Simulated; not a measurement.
# Timings for CuH2S2: PBE, PBE0 and more

CuH2S2 has 5 atoms, and is taken here with a charge of −1 and with spin multiplicity 3, which need not be its ground state. A run at the PBE0-D4/def2-TZVPD level (158 basis functions) needed 12 s, on 4 threads of an Arm Neoverse V1.

Neighbour distances: Cu–S 2.12 Å, S–H 1.35 Å. Single points, run with an electronic-structure code. Settings: def2-TZVPD (158 functions); unrestricted; no search from other starts. Hardware for each run: 4 threads of an Arm Neoverse V1.

| Method | Energy (hartree) | Wall time | Notes |
| --- | --- | --- | --- |
| PBE-D4 | −2437.60341 | 3.3 s | started from an earlier run |
| r²SCAN-D4 | −2438.11101 | 9.0 s | started from an earlier run |
| PBE0-D4 | −2437.64296 | 12 s |  |

No ratio to PBE-D4 is drawn for r²SCAN-D4 or PBE0-D4, because of different settings or a start from an earlier run. The highest filled level lies above zero in at least one run, where the extra charge is then held only by the finite basis.

The PBE0-D4 run was launched with `dft run in.yaml --threads 4 --pin off --events-out ev --progress --plain --max-ram 3916MiB`.

Each time is the wall time of a single run on a host shared with other jobs, which makes it rough. The times of the program are those of a development build of December 2026. Results belong to these settings; their convergence is not shown here.
